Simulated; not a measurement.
# How long does CCSD(T) take for CHPSn?

CHPSn (SMILES P#[C][SnH]) has 4 atoms, and is taken here as neutral and with spin multiplicity 1. A run at the CCSD(T)/def2-TZVPP level (137 basis functions) took 58 s, on 1 thread of an Intel Xeon at 2.5 GHz (Skylake/Cascade Lake). Every run below took under a minute.

Neighbour distances: Sn–C 2.15 Å, C–P 1.57 Å, Sn–H 1.78 Å. Single points, computed with an electronic-structure code. Settings: core potential. Each one ran with 1 thread of an Intel Xeon at 2.5 GHz (Skylake/Cascade Lake).

| Method | Basis | Energy (hartree) | Correlation energy (hartree) | HOMO–LUMO gap (eV) | Dipole (D) | Wall time | Notes |
| --- | --- | --- | --- | --- | --- | --- | --- |
| PBE0 | def2-TZVPD (145 functions) | −594.13341 | – | 3.49 | 1.22 | 9.3 s | also forces |
| CCSD(T) | def2-TZVPP (137 functions) | −593.12772 | −0.63737 | – | – | 58 s | 10 frozen orbitals |

No cost ratio is given, since the runs differ in settings.

Another geometry was used too. Neighbour distances: Sn–C 2.15 Å, C–P 1.57 Å, Sn–H 1.84 Å. Single point, run with an electronic-structure code. Settings: def2-SVP (63 functions); no search from other starts; core potential. r²SCAN-D4 took 2.7 s on 1 thread of an Intel Xeon at 2.5 GHz (Skylake/Cascade Lake). Result: energy −594.17085 hartree.

The CCSD(T)/def2-TZVPP run was launched with `dft run input.yaml --threads 1 --pin off --max-ram 2610MiB --events-out events.jsonl --progress --plain --runs-dir runs`.

Each time is the wall time of a single run on a shared host, where other jobs can slow it. The program was a development build of December 2026, and later builds may differ in speed. Unless noted, its times include a search for a lower state from other starts. Results belong to these settings; their convergence is not shown here.
